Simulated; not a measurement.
# Timings for C4H8O3: PBE, CCSD(T) and more

C4H8O3 (SMILES COCOC(C)=O) has 15 atoms, and is taken here as neutral and with spin multiplicity 1. A run at the CCSD(T)/def2-TZVPP level (329 basis functions) finished in 13 s, on one NVIDIA H100 GPU and 2 threads of an AMD EPYC 7R13 (Zen 3).

Neighbour distances: C–O 1.20 to 1.43 Å, C–C 1.50 Å, C–H 1.09 to 1.10 Å. Single points, run with an electronic-structure code. Hardware for each run: one NVIDIA H100 GPU and 2 threads of an AMD EPYC 7R13 (Zen 3).

| Method | Basis | Energy (hartree) | Correlation energy (hartree) | HOMO–LUMO gap (eV) | Dipole (D) | Wall time | Notes |
| --- | --- | --- | --- | --- | --- | --- | --- |
| PBE-D4 | def2-TZVPP (329 functions) | −382.63535 | – | 5.31 | 0.97 | 7.0 s | also forces |
| r²SCAN-D4 | def2-TZVPP (329 functions) | −382.86943 | – | 5.92 | 1.02 | 4.9 s | also forces |
| B3LYP-D4 | def2-TZVPP (329 functions) | −383.09404 | – | 7.55 | 1.00 | 4.2 s | also forces |
| PBE0-D4 | def2-TZVPP (329 functions) | −382.64901 | – | 8.09 | – | 4.8 s |  |
| ωB97X-V | def2-TZVPP (329 functions) | −382.95248 | – | 12.94 | – | 4.9 s |  |
| B2PLYP | def2-TZVPP (329 functions) | −382.78156 | – | – | – | 5.5 s | 7 frozen orbitals |
| MP2 | def2-QZVPP (639 functions) | −382.36628 | −1.46937 | – | – | 7.5 s | 7 frozen orbitals |
| CCSD(T) | def2-TZVPP (329 functions) | −382.34338 | −1.46405 | – | – | 13 s | 7 frozen orbitals |

No ratio to PBE-D4/def2-TZVPP is drawn for the higher levels, because of different settings or a GPU on a shared host.

The CCSD(T)/def2-TZVPP run was launched with `dft run in.yaml --threads 2 --pin off --events-out ev --progress --plain --max-ram 32768MiB --backend cuda --devices 0, --max-vram 18GiB`.

Each time is the wall time of a single run on a shared host, where other jobs can slow it. Other jobs may have used the GPU too. The program was a development build of December 2026, and later builds may differ in speed. Unless noted, its times include a search for a lower state from other starts. Results belong to these settings; their convergence is not shown here.
